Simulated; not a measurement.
# NaAu4 at 8 levels of theory: results, times and hardware

NaAu4 has 5 atoms, and is taken here with a charge of −1 and with spin multiplicity 1. A run at the CCSD(T)/def2-SVPD level (158 basis functions) finished in 3.5 min, on 4 threads of an Intel Xeon Platinum 8488C (Sapphire Rapids), building on an earlier run. Every run below took under five minutes.

Neighbour distances: Au–Au 2.58 to 2.61 Å, Na–Au 2.72 to 3.01 Å. Single points, run with an electronic-structure code. Settings: no search from other starts; core potential; started from an earlier run. Each run used 4 threads of an Intel Xeon Platinum 8488C (Sapphire Rapids).

| Method | Basis | Energy (hartree) | Correlation energy (hartree) | HOMO–LUMO gap (eV) | Wall time | Notes |
| --- | --- | --- | --- | --- | --- | --- |
| BLYP-D4 | def2-TZVPD (207 functions) | −705.45754 | – | 1.20 | 4.2 s |  |
| PBE-D4 | def2-TZVPD (207 functions) | −705.55379 | – | 1.24 | 4.7 s | also forces |
| r²SCAN-D4 | def2-TZVPD (207 functions) | −705.69054 | – | 1.51 | 6.5 s |  |
| LC-ωPBE | def2-TZVPD (207 functions) | −705.42073 | – | 6.33 | 4.8 s |  |
| PBE0-D4 | def2-TZVPD (207 functions) | −705.35912 | – | 2.63 | 6.5 s |  |
| r²SCAN0-D4 | def2-TZVPD (207 functions) | −705.42662 | – | 2.84 | 9.0 s |  |
| MP2 | def2-TZVPD (207 functions) | −703.18769 | −1.99373 | – | 4.8 s | 1 frozen orbital |
| CCSD(T) | def2-SVPD (158 functions) | −702.60797 | −1.49364 | – | 3.5 min | 1 frozen orbital |

No ratio to PBE-D4/def2-TZVPD is drawn for the higher levels, since the runs differ in settings.

The CCSD(T)/def2-SVPD run was launched with `dft run in.yaml --threads 4 --pin off --events-out ev --progress --plain --max-ram 8704MiB`.

Each time is the wall time of a single run on a shared host, where other jobs can slow it. The times of the program are those of a development build of December 2026. Results belong to these settings; their convergence is not shown here.
